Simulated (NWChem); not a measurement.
# CH4BrClGe at 5 levels of theory: results, times and hardware

CH4BrClGe (SMILES Cl[CH]([GeH3])Br) has 8 atoms, and is taken here as neutral and with spin multiplicity 1. A run at the MP2/3-21G level (74 basis functions) needed 32 s in NWChem, on 1 thread of an Intel Xeon Platinum 8259CL (Cascade Lake). Every run below took under five minutes.

Neighbour distances include: C–Br 1.94 Å, Ge–C 1.98 Å, C–Cl 1.77 Å, Ge–H 1.53 to 1.54 Å. Single points with forces, run with NWChem 7.3.0.
- PBE (6-31G**, 116 functions): 2.0 min on 1 thread of an Intel Xeon Platinum 8259CL (Cascade Lake); energy −5150.29105 hartree, HOMO–LUMO gap 4.78 eV, dipole 1.73 D
- HF (def2-SVP, 116 functions): 42 s on 1 thread of an AMD EPYC 9R45 (Zen 5); energy −5146.70004 hartree, dipole 1.91 D
- B3LYP (6-31G*, 112 functions; Cartesian functions): 44 s on 1 thread of an AMD EPYC 9R45 (Zen 5); energy −5151.33749 hartree, HOMO–LUMO gap 6.55 eV, dipole 1.83 D
- PBE0 (def2-SVP, 116 functions): 32 s on 1 thread of an AMD EPYC 9R45 (Zen 5); energy −5150.34433 hartree
- MP2 (3-21G, 74 functions; 24 frozen orbitals): 32 s on 1 thread of an Intel Xeon Platinum 8259CL (Cascade Lake); energy −5122.86002 hartree, correlation energy −0.22991 hartree

No ratio to PBE/6-31G** is drawn for B3LYP/6-31G*, PBE0/def2-SVP or MP2/3-21G, since the runs differ in hardware or settings.

The MP2/3-21G run was launched with `nwchem input.nw > input.out`.

Times are wall-clock times, each measured once on a shared host, where other jobs can slow it. Results belong to these settings; their convergence is not shown here.
